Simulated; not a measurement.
# Timings for ZrH2Se2F2: PBE and PBE0

ZrH2Se2F2 has 7 atoms, and is taken here as neutral and with spin multiplicity 1. A geometry optimisation at the PBE0/def2-SVP level (133 basis functions) needed 61 s, on one NVIDIA H100 GPU and 1 thread of an AMD EPYC 7R13 (Zen 3). Every run below took under five minutes.

Neighbour distances at the start: Zr–Se 1.60 to 2.33 Å, Zr–F 0.95 to 1.21 Å, Se–F 2.11 to 2.17 Å, Se–H 1.53 to 1.55 Å. Geometry optimisations, run with an electronic-structure code. Settings: def2-SVP (133 functions); core potential.
- PBE-D4: 47 s on 4 threads of an Arm Neoverse V2; energy −5049.68616 hartree, dipole 1.07 D
- PBE0: 61 s on one NVIDIA H100 GPU and 1 thread of an AMD EPYC 7R13 (Zen 3); energy −5049.79752 hartree, dipole 1.14 D

No cost ratio is given, since the runs differ in hardware and settings.

The PBE0 run was launched with `dft run in.yaml --threads 1 --pin off --events-out ev --progress --plain --max-ram 15360MiB --backend cuda --devices 0, --max-vram 18GiB`.

Each time is the wall time of a single run on a shared host, where other jobs can slow it. Other jobs may have used the GPU too. The program was a development build of December 2026, and later builds may differ in speed. Unless noted, its times include a search for a lower state from other starts. The results hold for the settings shown, and need not be converged.
